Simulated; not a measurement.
# Timings for C5H5ClS: HF and r²SCAN

C5H5ClS (SMILES S=C1CC=C(Cl)C1) has 12 atoms, and is taken here as neutral and with spin multiplicity 1. A run at the r²SCAN-D4/def2-SVP level (131 basis functions) needed 1.4 s, on 4 threads of an Arm Neoverse V2. Every run below took under ten seconds.

Neighbour distances: C–Cl 1.71 Å, C–S 1.62 Å, C–C 1.33 to 1.50 Å, C–H 1.07 to 1.09 Å. Single points, computed with an electronic-structure code. Hardware for each run: 4 threads of an Arm Neoverse V2.

| Method | Basis | Energy (hartree) | Wall time | Notes |
| --- | --- | --- | --- | --- |
| r²SCAN-D4 | def2-SVP (131 functions) | −1051.31818 | 1.4 s | no search from other starts |
| HF | STO-3G (48 functions) | −1037.63543 | 0.16 s |  |

No ratio is drawn from the two times, since the runs differ in settings.

The r²SCAN-D4/def2-SVP run was launched with `dft run input.yaml --threads 4 --pin off --max-ram 7830MiB --events-out events.jsonl --progress --plain --runs-dir runs`.

Times are wall-clock times, each measured once on a host shared with other jobs, which makes it rough. The program was a development build of December 2026, and later builds may differ in speed. Unless noted, its times include a search for a lower state from other starts. Results belong to these settings; their convergence is not shown here.
